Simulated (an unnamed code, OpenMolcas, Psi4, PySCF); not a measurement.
# How long does CCSD(T) take for C2H3NO?

C2H3NO (SMILES C=CN=O) has 7 atoms, and is taken here as neutral and with spin multiplicity 1. A run at the CCSD(T)/def2-SVPD level (107 basis functions) needed 32 s in the unnamed code, on 1 thread of an Arm Neoverse V2.

Neighbour distances: N–O 1.20 Å, C–N 1.42 Å, C–C 1.33 Å, C–H 1.08 to 1.09 Å. Single points, run with the unnamed code. Settings: def2-SVPD (107 functions). Hardware for each run: 1 thread of an Arm Neoverse V2.

| Method | Energy (hartree) | Correlation energy (hartree) | HOMO–LUMO gap (eV) | Wall time | Notes |
| --- | --- | --- | --- | --- | --- |
| PBE | −207.50422 | – | 0.98 | 5.7 s |  |
| SVWN5 | −206.04787 | – | 0.84 | 4.2 s |  |
| r²SCAN | −207.61653 | – | 1.42 | 11 s |  |
| HF | −206.52683 | – | 12.66 | 3.0 s |  |
| B3LYP | −207.73913 | – | 3.32 | 6.3 s |  |
| PBE0 | −207.49921 | – | 3.82 | 5.7 s |  |
| ωB97M-V | −207.65852 | – | 8.68 | 43 s |  |
| B2PLYP | −207.54031 | – | – | 10 s | 4 frozen orbitals |
| MP2 | −207.15546 | −0.62863 | – | 3.9 s | 4 frozen orbitals |
| RPA@PBE | −207.47006 | −0.98384 | – | 16 s | 4 frozen orbitals |
| CCSD(T) | −207.20965 | −0.68283 | – | 32 s | 4 frozen orbitals |

With matching settings and hardware, B2PLYP took about 1.6 times as long as B3LYP. No ratio to B3LYP is drawn for MP2, RPA@PBE or CCSD(T), because of different settings or searches for a lower state. MP2 gives 92 % of the correlation energy of CCSD(T).

The geometry is the same as above. Single points, computed with Psi4 1.11. Settings: def2-SVPD (107 functions).

| Method | Energy (hartree) | Correlation energy (hartree) | HOMO–LUMO gap (eV) | Dipole (D) | Notes |
| --- | --- | --- | --- | --- | --- |
| PBE | −207.50422 | – | 0.98 | 3.31 | also forces |
| r²SCAN | −207.61653 | – | 1.42 | 3.38 | also forces |
| HF | −206.52683 | – | 12.66 | 3.44 |  |
| HSE06 | −207.51756 | – | 3.02 | 3.34 | also forces |
| B2PLYP | −207.54029 | – | – | – | 4 frozen orbitals; density fitting for correlation |
| MP2 | −207.15546 | −0.62863 | – | – | 4 frozen orbitals |
| MP3 | −207.17162 | −0.64479 | – | – | 4 frozen orbitals |
| CCSD | −207.18197 | −0.65515 | – | – | 4 frozen orbitals |

MP2 gives 96 % of the correlation energy of CCSD.

The geometry is the same as above. Single points, run with PySCF 2.14.0. Settings: def2-SVPD (107 functions). Each one ran with 1 thread of an Arm Neoverse V2.

| Method | Energy (hartree) | Correlation energy (hartree) | HOMO–LUMO gap (eV) | Dipole (D) | Notes |
| --- | --- | --- | --- | --- | --- |
| PBE | −207.50422 | – | 0.98 | 3.31 |  |
| r²SCAN | −207.61652 | – | 1.42 | 3.38 |  |
| PBE0 | −207.49921 | – | 3.82 | 3.33 |  |
| B2PLYP | −207.54031 | – | – | – | 4 frozen orbitals |
| CCSD(T) | −207.20965 | −0.68283 | – | – | 4 frozen orbitals |

The geometry is the same as above. Single points, run with OpenMolcas 26.06. Settings: def2-SVPD (107 functions). Hardware for each run: 1 thread of an Arm Neoverse V1.

| Method | Energy (hartree) | Correlation energy (hartree) | HOMO–LUMO gap (eV) | Dipole (D) | Notes |
| --- | --- | --- | --- | --- | --- |
| PBE | −207.50422 | – | 0.98 | 3.31 | also forces |
| r²SCAN | −207.61652 | – | 1.42 | 3.38 | also forces |
| HF | −206.52683 | – | 12.66 | 3.44 | also forces |
| B3LYP | −207.73913 | – | 3.32 | 3.38 | also forces |
| B2PLYP | −207.54031 | – | – | – | 4 frozen orbitals |
| MP2 | −207.15546 | −0.62863 | – | – | 4 frozen orbitals |
| CCSD(T) | −207.20965 | −0.68283 | – | – | 4 frozen orbitals; Cholesky decomposition |

The CCSD(T) (unnamed code) run was launched with `dft run run.yaml --threads 1 --pin off --max-ram 3480MiB --events-out events.jsonl --progress --plain --runs-dir runs`.

Each time is the wall time of a single run on a host shared with other jobs, which makes it rough. The times of the unnamed code are those of a development build of December 2026. Unless noted, its times include a search for a lower state from other starts. Results belong to these settings; their convergence is not shown here.
